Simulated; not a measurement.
What HF and r²SCAN cost for C3H3BrF2O

C3H3BrF2O (SMILES OCC(F)=C(F)Br) has 10 atoms, and is taken here as neutral and with spin multiplicity 1. A run at the r²SCAN-D4/def2-SVP level (131 basis functions) needed 1.9 s, on 4 threads of an Arm Neoverse V2. Every run below took under ten seconds.

Neighbour distances include: C–Br 1.88 Å, C–F 1.34 Å, C–O 1.39 Å, C–C 1.33 to 1.51 Å. Single points, run with an electronic-structure code. Hardware for each run: 4 threads of an Arm Neoverse V2.

Method     Basis                     Energy (hartree)  Wall time  Notes
r²SCAN-D4  def2-SVP (131 functions)  −2964.32686       1.9 s      no search from other starts
HF         STO-3G (51 functions)     −2928.48965       0.18 s

No cost ratio is given, since the runs differ in settings.

The r²SCAN-D4/def2-SVP run was launched with:
    dft run input.yaml --threads 4 --pin off --max-ram 7830MiB --events-out events.jsonl --progress --plain --runs-dir runs

Each time is the wall time of a single run on a host shared with other jobs, which makes it rough. The times of the program are those of a development build of December 2026. Unless noted, its times include a search for a lower state from other starts. Results belong to these settings; their convergence is not shown here.
